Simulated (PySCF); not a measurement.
# C5H7BO3: results and run times by method

C5H7BO3 (SMILES COB(C#CC=O)OC) has 16 atoms, and is taken here as neutral and with spin multiplicity 1. An NMR calculation at the PBE0/pcSseg-1 level (188 basis functions) took 34 s in PySCF, on 1 thread of an Arm Neoverse V1. Every run below took under a minute.

Neighbour distances include: C–O 1.20 to 1.41 Å, B–O 1.35 Å, C–C 1.21 to 1.43 Å, B–C 1.54 Å. NMR calculations with field gradients, computed with PySCF 2.14.0 (with in-house routines). Settings: pcSseg-1 (188 functions); density fitting. Hardware for each run: 1 thread of an Arm Neoverse V1.
- KT2 (also a triplet excitation): 49 s; mean C shielding 91.7 ppm, mean H shielding 26.75 ppm, HOMO–LUMO gap 3.36 eV
- PBE0 (also fields on a grid): 34 s; mean C shielding 87.0 ppm, mean H shielding 26.89 ppm, HOMO–LUMO gap 5.83 eV

No ratio is drawn from the two times, since the runs differ in settings.

Each time is the wall time of a single run on a shared host, where other jobs can slow it. Results belong to these settings; their convergence is not shown here.
